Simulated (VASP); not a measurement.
# How long does r²SCAN take for Li3InF6?

The system is a crystal of composition Li3InF6. A run at the r²SCAN level (10 atoms, 5×5×5 k mesh) took 9.5 min in VASP, with 1 MPI rank on an AMD EPYC (Zen 5). Every run below took under ten minutes.

Starting cell: 10 atoms, space group Fm-3m, edges of 5.724 Å, angles of 60°, 13.26 Å³ per atom. Relaxation of cell and atoms, computed with VASP 6.6.1. Settings: plane waves to 750 eV with PAW (F, In_d, Li_sv); a 4×4×4 k mesh; no spin polarisation. PBE took 4.9 min with 1 MPI rank on an Intel Xeon. Result: relaxed volume 13.16 Å³/atom, gap 4.87 eV.

Another cell: 10 atoms, space group Fm-3m, edges of 5.629 Å, angles of 60°, 12.61 Å³ per atom. Single point with forces and stress, run with VASP 6.6.1. Settings: plane waves to 830 eV with PAW (F, In_d, Li_sv); a 5×5×5 k mesh; no spin polarisation. r²SCAN took 9.5 min with 1 MPI rank on an AMD EPYC (Zen 5). Result: gap 5.90 eV, pressure 0.2 GPa, largest force 0.128 eV/Å.

The time of r²SCAN includes a first step with PBE, which took 1.9 min.

Each step of the r²SCAN run was launched with `mpirun -np 1 vasp_std > vasp.out`.

Times are wall-clock times, each measured once on a shared host, where other jobs can slow it. Gaps are read on the k mesh, which can miss the band edges. Results belong to these settings; their convergence is not shown here.
